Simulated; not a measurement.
# What PBE and CCSD(T) cost for Na7

Na7 has 7 atoms, and is taken here with a charge of −1 and with spin multiplicity 1. A run at the CCSD(T)/def2-SVPD level (126 basis functions) needed 50 s, on 4 threads of an Arm Neoverse V2, building on an earlier run. Every run below took under a minute.

Neighbour distances: Na–Na 3.41 to 4.06 Å. Single points, computed with an electronic-structure code. Settings: no search from other starts; started from an earlier run. Each one ran with 4 threads of an Arm Neoverse V2.

| Method | Basis | Energy (hartree) | Correlation energy (hartree) | HOMO–LUMO gap (eV) | Wall time | Notes |
| --- | --- | --- | --- | --- | --- | --- |
| PBE | def2-TZVPD (245 functions) | −1135.33194 | – | 0.81 | 6.5 s | also forces |
| r²SCAN | def2-TZVPD (245 functions) | −1135.90233 | – | 0.89 | 13 s |  |
| HF | def2-TZVPD (245 functions) | −1133.00054 | – | 3.00 | 4.9 s |  |
| LC-ωPBE | def2-TZVPD (245 functions) | −1135.62301 | – | 3.45 | 7.5 s |  |
| PBE0 | def2-TZVPD (245 functions) | −1135.42277 | – | 1.52 | 12 s |  |
| ωB97X-V | def2-TZVPD (245 functions) | −1135.84729 | – | 3.40 | 23 s |  |
| MP2 | def2-TZVPD (245 functions) | −1134.28720 | −1.28661 | – | 7.5 s | 7 frozen orbitals |
| CCSD(T) | def2-SVPD (126 functions) | −1132.75346 | −0.16383 | – | 50 s | 7 frozen orbitals |

No ratio to PBE/def2-TZVPD is drawn for the higher levels, since the runs differ in settings. The highest filled level lies above zero in at least one run, where the extra charge is then held only by the finite basis.

The CCSD(T)/def2-SVPD run was launched with `dft run in.yaml --threads 4 --pin off --events-out ev --progress --plain --max-ram 4787MiB`.

Times are wall-clock times, each measured once on a shared host, where other jobs can slow it. The program was a development build of December 2026, and later builds may differ in speed. The results hold for the settings shown, and need not be converged.
